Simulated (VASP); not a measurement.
# Na at 2 levels of theory: results, times and hardware

The system is a crystal of composition Na. A relaxation of cell and atoms at the r²SCAN level (4 atoms, 4×4×2 k mesh) needed 41 min in VASP, with 1 MPI rank on an Intel Xeon.

Starting cell: 4 atoms, space group Cmce, edges of 4.216, 4.216 and 9.482 Å, angles of 90°, 90° and 66.9°, 38.75 Å³ per atom. Relaxations of cell and atoms, run with VASP 6.6.1. Settings: plane waves to 600 eV with PAW (Na_pv); a 4×4×2 k mesh; no spin polarisation.

| Method | Relaxed volume (Å³/atom) | Gap (eV) | Wall time | Hardware |
| --- | --- | --- | --- | --- |
| PBEsol | 35.89 | none | 9.6 min | 1 MPI rank, Intel Xeon Platinum 8259CL (Cascade Lake) |
| r²SCAN | 37.33 | none | 41 min | 1 MPI rank, Intel Xeon |

No ratio is drawn from the two times, since the runs differ in hardware. The cell relaxes to 37.33 Å³ per atom with r²SCAN, against 35.89 with PBEsol. The time of r²SCAN includes a first step with PBE, which took 22 s.

Each step of the r²SCAN run was launched with `mpirun -np 1 vasp_std > vasp.out`.

Times are wall-clock times, each measured once on a shared host, where other jobs can slow it. Results belong to these settings; their convergence is not shown here.
